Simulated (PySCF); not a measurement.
# Timings for C3H12Si3: mPW1PW91 and PBE0

C3H12Si3 (SMILES C=CC[SiH]([SiH3])[SiH3]) has 18 atoms, and is taken here as neutral and with spin multiplicity 1. An NMR calculation at the PBE0/pcSseg-1 level (183 basis functions) needed 28 s in PySCF, on 1 thread of an Arm Neoverse V2. Every run below took under a minute.

Neighbour distances include: Si–Si 2.35 Å, Si–C 1.91 Å, C–C 1.34 to 1.49 Å, Si–H 1.49 to 1.50 Å. NMR calculations, computed with PySCF 2.14.0 (with in-house routines). Settings: pcSseg-1 (183 functions); density fitting. Hardware for each run: 1 thread of an Arm Neoverse V2.

| Method | Mean C shielding (ppm) | Mean H shielding (ppm) | HOMO–LUMO gap (eV) | Wall time | Notes |
| --- | --- | --- | --- | --- | --- |
| PBE0 | 88.9 | 27.51 | 6.97 | 28 s | also field gradients and fields on a grid |
| mPW1PW91 | 88.1 | 27.59 | 6.99 | 19 s |  |

No ratio is drawn from the two times, since the runs differ in settings.

Times are wall-clock times, each measured once on a host shared with other jobs, which makes it rough. The results hold for the settings shown, and need not be converged.
